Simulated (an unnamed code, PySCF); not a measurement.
# The cost of calculations on CH6BSi

CH6BSi (SMILES B[CH][SiH3]) has 9 atoms, and is taken here as neutral and with spin multiplicity 2.

Neighbour distances include: Si–C 1.87 Å, B–C 1.49 Å, Si–H 1.46 to 1.47 Å, C–H 1.08 Å. Single points, computed with the unnamed code. Settings: unrestricted. Each run used 1 thread of an Arm Neoverse V1.
- r²SCAN-D4 (def2-SVP, 76 functions; no search from other starts): 2.8 s; energy −355.75854 hartree
- HF (STO-3G, 25 functions): 0.14 s; energy −350.81863 hartree

No ratio is drawn from the two times, since the runs differ in settings.

Another geometry was used too. Neighbour distances include: Si–C 1.87 Å, B–C 1.49 Å, Si–H 1.47 Å, C–H 1.08 Å. Single point, run with PySCF 2.14.0 (with in-house routines). Settings: def2-TZVP (135 functions); unrestricted; density fitting; M06-2X. Result: energy −355.94443 hartree, dipole 0.81 D.

The r²SCAN-D4/def2-SVP run was launched with `dft run input.yaml --threads 1 --pin off --max-ram 2610MiB --events-out events.jsonl --progress --plain --runs-dir runs`.

Each time is the wall time of a single run on a shared host, where other jobs can slow it. The unnamed code was a development build of December 2026, and later builds may differ in speed. Unless noted, its times include a search for a lower state from other starts. The results hold for the settings shown, and need not be converged.
